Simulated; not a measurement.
GaH4O2F at 2 levels of theory: results, times and hardware

GaH4O2F has 8 atoms, and is taken here as neutral and with spin multiplicity 1. A geometry optimisation at the PBE0-D4/def2-SVP level (94 basis functions) took 77 s, on 2 threads of an AMD EPYC 7R43 (Zen 3).

Neighbour distances at the start: Ga–O 1.77 to 1.78 Å, Ga–H 1.57 Å, F–H 0.93 Å, O–H 0.96 Å. No bond of normal length joins GaH3O2 and HF, which come within 1.86 Å. Geometry optimisation, run with an electronic-structure code. Settings: def2-SVP (94 functions). PBE0-D4 took 77 s on 2 threads of an AMD EPYC 7R43 (Zen 3). Result: energy −2176.69107 hartree, dipole 2.43 D.

Neighbour distances at the start: Ga–O 1.79 Å, Ga–H 1.58 Å, F–H 0.93 Å, O–H 0.97 Å. No bond of normal length joins GaH3O2 and HF, which come within 1.86 Å. Geometry optimisation, computed with an electronic-structure code. Settings: def2-SVP (94 functions). PBE took 7.0 s on 2 threads of an Intel Xeon 6975P-C (Granite Rapids). Result: energy −2176.60232 hartree, dipole 4.37 D.

The PBE0-D4 run was launched with:
    dft run input.yaml --threads 2 --pin off --max-ram 3072MiB --backend cpu --events-out ev --progress --plain --runs-dir out

Times are wall-clock times, each measured once on a shared host, where other jobs can slow it. The times of the program are those of a development build of December 2026. Unless noted, its times include a search for a lower state from other starts. The results hold for the settings shown, and need not be converged.
